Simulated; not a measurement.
# Timings for C7H8: r²SCAN, CCSD(T) and more

C7H8 (SMILES C#CC1(C=C)CC1) has 15 atoms, and is taken here as neutral and with spin multiplicity 1. A run at the CCSD(T)/def2-SVP level (138 basis functions) needed 41 s, on 2 threads of an Arm Neoverse V2.

Neighbour distances: C–C 1.21 to 1.52 Å, C–H 1.07 to 1.09 Å. Single points, run with an electronic-structure code. Each one ran with 2 threads of an Arm Neoverse V2.

| Method | Basis | Energy (hartree) | Correlation energy (hartree) | Wall time | Notes |
| --- | --- | --- | --- | --- | --- |
| MP2 | def2-TZVPP (329 functions) | −270.82946 | −1.12384 | 16 s | 7 frozen orbitals |
| CCSD(T) | def2-SVP (138 functions) | −270.43704 | −1.02611 | 41 s | 7 frozen orbitals |

No cost ratio is given, since the runs differ in settings.

Another geometry was used too. Neighbour distances: C–C 1.20 to 1.52 Å, C–H 1.05 to 1.08 Å. Single point, run with an electronic-structure code. Settings: def2-SVP (138 functions); no search from other starts. r²SCAN-D4 took 3.0 s on 2 threads of an Arm Neoverse V2. Result: energy −271.05971 hartree, HOMO–LUMO gap 5.21 eV.

The CCSD(T)/def2-SVP run was launched with `dft run input.yaml --threads 2 --pin off --max-ram 5220MiB --events-out events.jsonl --progress --plain --runs-dir runs`.

Each time is the wall time of a single run on a host shared with other jobs, which makes it rough. The times of the program are those of a development build of December 2026. Unless noted, its times include a search for a lower state from other starts. Results belong to these settings; their convergence is not shown here.
